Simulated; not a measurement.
# The cost of calculations on C4H5F3O

C4H5F3O (SMILES FCC1OCC1(F)F) has 13 atoms, and is taken here as neutral and with spin multiplicity 1. A run at the r²SCAN-D4/def2-SVP level (137 basis functions) finished in 1.6 s, on 4 threads of an Arm Neoverse V2.

Neighbour distances: C–F 1.35 to 1.37 Å, C–O 1.43 Å, C–C 1.52 to 1.54 Å, C–H 1.09 to 1.10 Å. Single points, computed with an electronic-structure code. Each one ran with 4 threads of an Arm Neoverse V2.
- r²SCAN-D4 (def2-SVP, 137 functions; no search from other starts): 1.6 s; energy −529.48009 hartree
- HF (STO-3G, 45 functions): 0.14 s; energy −520.47448 hartree

No ratio is drawn from the two times, since the runs differ in settings.

The r²SCAN-D4/def2-SVP run was launched with `dft run input.yaml --threads 4 --pin off --max-ram 7830MiB --events-out events.jsonl --progress --plain --runs-dir runs`.

Each time is the wall time of a single run on a host shared with other jobs, which makes it rough. The times of the program are those of a development build of December 2026. Unless noted, its times include a search for a lower state from other starts. The results hold for the settings shown, and need not be converged.
